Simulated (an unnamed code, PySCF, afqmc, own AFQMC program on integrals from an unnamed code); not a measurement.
What PBE and CCSDT(Q) cost for CH2N

CH2N has 4 atoms, and is taken here with a charge of +1 and with spin multiplicity 3, which need not be its ground state. A run at the CCSDT(Q)/cc-pVTZ level (88 basis functions) needed 9.5 s in the unnamed code, on one NVIDIA H100 GPU and 2 threads of an AMD EPYC 7R13 (Zen 3).

Neighbour distances: C–N 1.48 Å, C–H 1.09 Å. Single points, run with the unnamed code.

Method               Basis                       Energy (hartree)  Correlation energy (hartree)  Wall time  Hardware                                            Notes
PBE                  cc-pVTZ (88 functions)      −93.41991         –                             2.1 s      1 × NVIDIA H100 + 2 threads, AMD EPYC 7R13 (Zen 3)  unrestricted
r²SCAN               cc-pVTZ (88 functions)      −93.48558         –                             1.6 s      1 × NVIDIA H100 + 2 threads, AMD EPYC 7R13 (Zen 3)  unrestricted
HF                   cc-pVTZ (88 functions)      −93.04939         –                             0.52 s     1 thread, AMD EPYC 7R13 (Zen 3)                     unrestricted
HSE06                cc-pVTZ (88 functions)      −93.42040         –                             1.4 s      1 × NVIDIA H100 + 2 threads, AMD EPYC 7R13 (Zen 3)  unrestricted
PBE0                 cc-pVTZ (88 functions)      −93.42536         –                             1.5 s      1 × NVIDIA H100 + 2 threads, AMD EPYC 7R13 (Zen 3)  unrestricted
ωB97M-V              cc-pVTZ (88 functions)      −93.50191         –                             1.8 s      1 × NVIDIA H100 + 2 threads, AMD EPYC 7R13 (Zen 3)  unrestricted
B2PLYP               cc-pVTZ (88 functions)      −93.46138         –                             1.2 s      1 × NVIDIA H100 + 2 threads, AMD EPYC 7R13 (Zen 3)  2 frozen orbitals; unrestricted
RPA@PBE              cc-pVTZ (88 functions)      −93.51876         −0.50009                      1.7 s      1 × NVIDIA H100 + 2 threads, AMD EPYC 7R13 (Zen 3)  2 frozen orbitals; unrestricted
FIC-NEVPT4(SD)(8,6)  6-31G (22 functions)        −93.13089         –                             0.69 s     1 thread, Arm Neoverse V2                           frozen core; restricted open-shell; density fitting
CCSD(T)              cc-pVTZ (88 functions)      −93.35009         −0.30070                      2.7 s      1 × NVIDIA H100 + 2 threads, AMD EPYC 7R13 (Zen 3)  2 frozen orbitals; unrestricted
CCSD(T)              def2-QZVPP (174 functions)  −93.37170         −0.31556                      51 s       4 threads, AMD EPYC 7571                            2 frozen orbitals; unrestricted
CCSDT(Q)             cc-pVTZ (88 functions)      −93.35217         −0.30277                      9.5 s      1 × NVIDIA H100 + 2 threads, AMD EPYC 7R13 (Zen 3)  2 frozen orbitals; unrestricted

No ratio to PBE/cc-pVTZ is drawn for the higher levels, because of different hardware or settings or searches for a lower state. CCSDT(Q)/cc-pVTZ lies 2.08 millihartree below CCSD(T)/cc-pVTZ.

Another geometry was used too. Neighbour distances: C–N 1.24 Å, C–H 1.10 Å. Single point, computed with afqmc (an in-house AFQMC program). Settings: cc-pVTZ (88 functions); unrestricted; 10 correlated electrons; integrals made beforehand. AFQMC/HF (phaseless, with the HF trial state; statistical error 0.80 millihartree) result: energy −93.35085 hartree.

Another geometry was used too. Neighbour distances: C–N 1.24 Å, C–H 1.11 Å. Single points, computed with PySCF 2.14.0 (with in-house routines). Settings: unrestricted.

Method       Basis                            Energy (hartree)  Correlation energy (hartree)  Notes
PBE-D3(BJ)   ma-def2-TZVP (82 functions)      −93.42756         –                             density fitting
HF           jun-cc-pV(T+d)Z (106 functions)  −93.06099         –                             density fitting
PBE0-D3(BJ)  jun-cc-pV(T+d)Z (106 functions)  −93.43587         –                             density fitting
MP2          jun-cc-pV(T+d)Z (106 functions)  −93.31345         −0.25244                      2 frozen orbitals
CCSD(T)      jun-cc-pV(T+d)Z (106 functions)  −93.35548         −0.29447                      2 frozen orbitals

No ratio to PBE-D3(BJ)/ma-def2-TZVP is drawn for PBE0-D3(BJ)/jun-cc-pV(T+d)Z, MP2/jun-cc-pV(T+d)Z or CCSD(T)/jun-cc-pV(T+d)Z, since the runs differ in hardware or settings. MP2/jun-cc-pV(T+d)Z gives 86 % of the correlation energy of CCSD(T)/jun-cc-pV(T+d)Z.

The CCSDT(Q)/cc-pVTZ run was launched with:
    dft run in.yaml --threads 2 --pin off --events-out ev --progress --plain --max-ram 16896MiB --backend cuda --devices 0, --max-vram 18GiB

Each time is the wall time of a single run on a host shared with other jobs, which makes it rough. Other jobs may have used the GPU too. The times of the unnamed code are those of a development build of December 2026. Unless noted, its times include a search for a lower state from other starts. Results belong to these settings; their convergence is not shown here.
